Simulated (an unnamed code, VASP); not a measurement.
# What PBE and HSE06 cost for PdS2

The system is a slab of composition PdS2. A run at the HSE06 level (3 atoms, 6×6×1 k mesh) finished in 43 s in the unnamed code, on 4 threads of an Arm Neoverse V1.

Cell: 3 atoms, edges of 3.513, 3.513 and 29.741 Å, angles of 90°, 90° and 120°. Single points with forces and stress, computed with the unnamed code. Settings: no spin polarisation.

| Method | Basis | k mesh | Gap (eV) | Largest force (eV/Å) | Wall time | Hardware | Notes |
| --- | --- | --- | --- | --- | --- | --- | --- |
| PBE | PAW, 420 eV | 6×6×1 | 1.50 | 0.077 | 1.0 s | 4 threads, Arm Neoverse V1 |  |
| r²SCAN | PAW, 500 eV | 12×12×1 | 1.39 | 0.000 | 25 s | 2 threads, Arm Neoverse N1 | also bands on a path |
| HSE06 | PAW, 420 eV | 6×6×1 | 2.07 | 0.309 | 43 s | 4 threads, Arm Neoverse V1 |  |
| PBE0 | PAW, 420 eV | 6×6×1 | 2.72 | 0.313 | 50 s | 1 × NVIDIA H100 + 2 threads, AMD EPYC 7R13 (Zen 3) | also bands on a path |

On like hardware and at like settings, HSE06 took about 43 times as long as PBE. No ratio to PBE is drawn for r²SCAN or PBE0, since the runs differ in hardware and settings. From PBE to HSE06 the gap goes from 1.50 to 2.07 eV.

The cell is the same as above. Single points with forces and stress, run with VASP 6.6.1. Settings: a 6×6×1 k mesh; no spin polarisation.

| Method | Basis | Gap (eV) | Largest force (eV/Å) | Hardware | Notes |
| --- | --- | --- | --- | --- | --- |
| PBE | PAW (Pd, S), 400 eV | 1.49 | 0.050 | 1 MPI rank, Intel Xeon 6975P-C (Granite Rapids) |  |
| r²SCAN | PAW (Pd, S), 440 eV | 1.66 | 0.021 | 1 MPI rank, Intel Xeon 6975P-C (Granite Rapids) | also fields on a grid |
| HSE06 | PAW (Pd, S), 400 eV | 2.04 | 0.331 | 1 MPI rank, Intel Xeon |  |

The gap is 0.55 eV wider with HSE06 than with PBE.

The starting cell is the same as above. Relaxation of the atoms and part of the cell, run with the unnamed code. Settings: plane waves to 420 eV with PAW; a 6×6×1 k mesh; no spin polarisation. HSE06 took 71 s on one NVIDIA H100 GPU and 2 threads of an AMD EPYC 7R13 (Zen 3). Result: gap 2.13 eV.

Another structure of this composition, at the start: 3 atoms, edges of 3.909, 3.909 and 30.184 Å, angles of 90°, 90° and 120°. Relaxations of the atoms and part of the cell, run with the unnamed code. Settings: a 12×12×1 k mesh; no spin polarisation. Each one ran with one NVIDIA H100 GPU and 2 threads of an AMD EPYC 7R13 (Zen 3).

| Method | Basis | Gap (eV) | Wall time | Notes |
| --- | --- | --- | --- | --- |
| PBEsol | PAW, 420 eV | none | 7.4 s | also fields on a grid |
| r²SCAN | PAW, 500 eV | none | 7.6 s |  |

No cost ratio is given, since the runs differ in settings.

The HSE06 (unnamed code, single point) run was launched with `dft run input.yaml --threads 4 --pin off --max-ram 4608MiB --backend cpu --events-out ev --progress --plain --runs-dir out`.

Times are wall-clock times, each measured once on a host shared with other jobs, which makes it rough. Other jobs may have used the GPU too. The unnamed code was a development build of December 2026, and later builds may differ in speed. Gaps lie between the cell's highest filled and lowest empty level on the k mesh. Results belong to these settings; their convergence is not shown here.
